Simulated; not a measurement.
# What PBE and CCSD(T) cost for C4H7ClO

C4H7ClO (SMILES CC(O)=CCCl) has 13 atoms, and is taken here as neutral and with spin multiplicity 1. A run at the CCSD(T)/def2-TZVPP level (295 basis functions) finished in 16 s, on one NVIDIA H100 GPU and 2 threads of an AMD EPYC 7R13 (Zen 3).

Neighbour distances include: C–Cl 1.81 Å, C–O 1.36 Å, C–C 1.33 to 1.49 Å, O–H 0.96 Å. Single points, run with an electronic-structure code. Each run used one NVIDIA H100 GPU and 2 threads of an AMD EPYC 7R13 (Zen 3).

| Method | Basis | Energy (hartree) | Correlation energy (hartree) | HOMO–LUMO gap (eV) | Dipole (D) | Wall time | Notes |
| --- | --- | --- | --- | --- | --- | --- | --- |
| PBE-D4 | def2-TZVPP (295 functions) | −691.68618 | – | 4.61 | 3.99 | 15 s | also forces |
| r²SCAN-D4 | def2-TZVPP (295 functions) | −691.99451 | – | 5.04 | 4.14 | 12 s | also forces |
| B3LYP-D4 | def2-TZVPP (295 functions) | −692.19290 | – | 6.32 | 4.02 | 17 s | also forces |
| PBE0-D4 | def2-TZVPP (295 functions) | −691.74162 | – | 6.77 | – | 15 s |  |
| ωB97X-V | def2-TZVPP (295 functions) | −692.01652 | – | 11.26 | – | 13 s |  |
| B2PLYP | def2-TZVPP (295 functions) | −691.82983 | – | – | – | 18 s | 10 frozen orbitals |
| MP2 | def2-QZVPP (565 functions) | −691.19851 | −1.17711 | – | – | 8.0 s | 10 frozen orbitals |
| CCSD(T) | def2-TZVPP (295 functions) | −691.19174 | −1.19382 | – | – | 16 s | 10 frozen orbitals |

No ratio to PBE-D4/def2-TZVPP is drawn for the higher levels, because of different settings or a GPU on a shared host. A busy host probably lengthened these runs.

The CCSD(T)/def2-TZVPP run was launched with `dft run in.yaml --threads 2 --pin off --events-out ev --progress --plain --max-ram 32768MiB --backend cuda --devices 0, --max-vram 18GiB`.

Each time is the wall time of a single run on a shared host, where other jobs can slow it. Other jobs may have used the GPU too. The times of the program are those of a development build of December 2026. Unless noted, its times include a search for a lower state from other starts. The results hold for the settings shown, and need not be converged.
